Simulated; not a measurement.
# C4H7FO3Ti at 2 levels of theory: results, times and hardware

C4H7FO3Ti (SMILES [CH3][Ti-]1([OH])([F])[O]C=CC=[O+]1) has 16 atoms, and is taken here as neutral and with spin multiplicity 3, which need not be its ground state. A run at the ωB97/def2-TZVP level (335 basis functions) took 58 s, on one NVIDIA H100 GPU and 4 threads of an AMD EPYC 7R13 (Zen 3). Every run below took under a minute.

Neighbour distances include: Ti–F 1.78 Å, Ti–O 1.79 to 2.05 Å, Ti–C 2.07 Å, C–O 1.26 to 1.27 Å. Single points, computed with an electronic-structure code. Settings: restricted open-shell. Each run used one NVIDIA H100 GPU and 4 threads of an AMD EPYC 7R13 (Zen 3).

| Method | Basis | Energy (hartree) | Dipole (D) | Wall time | Notes |
| --- | --- | --- | --- | --- | --- |
| RPBE-D3(BJ)-ATM | cc-pVTZ (406 functions) | −1331.91460 | – | 42 s |  |
| ωB97 | def2-TZVP (335 functions) | −1331.80684 | 4.41 | 58 s | also forces |

No cost ratio is given, since the runs differ in settings.

The ωB97/def2-TZVP run was launched with `dft run in.yaml --threads 4 --pin off --events-out ev --progress --plain --max-ram 66560MiB --backend cuda --devices 0, --max-vram 37GiB`.

Each time is the wall time of a single run on a shared host, where other jobs can slow it. Other jobs may have used the GPU too. The times of the program are those of a development build of December 2026. Unless noted, its times include a search for a lower state from other starts. The results hold for the settings shown, and need not be converged.
